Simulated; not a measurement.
# How long does PBE0 take for GeSiH3OF3?

GeSiH3OF3 (SMILES F[Si](F)(F)[O][GeH3]) has 9 atoms, and is taken here as neutral and with spin multiplicity 3, which need not be its ground state. A run at the PBE0/def2-SVPD level (178 basis functions) took 21 s, on 2 threads of an Intel Xeon 6975P-C (Granite Rapids). Every run below took under a minute.

Neighbour distances: Ge–O 1.79 Å, Si–F 1.59 to 1.60 Å, Si–O 1.60 Å, Ge–H 1.53 to 1.54 Å. Single point, computed with an electronic-structure code. Settings: def2-SVPD (178 functions); unrestricted. PBE0 took 21 s on 2 threads of an Intel Xeon 6975P-C (Granite Rapids). Result: energy −2741.68207 hartree.

Another geometry was used too. Neighbour distances: Ge–O 1.77 Å, Si–F 1.57 to 1.58 Å, Si–O 1.58 Å, Ge–H 1.49 to 1.50 Å. Single point, computed with an electronic-structure code. Settings: def2-SVP (121 functions); unrestricted; no search from other starts. r²SCAN-D4 took 3.3 s on 2 threads of an Intel Xeon 6975P-C (Granite Rapids). Result: energy −2742.20207 hartree.

The PBE0/def2-SVPD run was launched with `dft run input.yaml --threads 2 --pin off --max-ram 5220MiB --events-out events.jsonl --progress --plain --runs-dir runs`.

Times are wall-clock times, each measured once on a host shared with other jobs, which makes it rough. The program was a development build of December 2026, and later builds may differ in speed. Unless noted, its times include a search for a lower state from other starts. The results hold for the settings shown, and need not be converged.
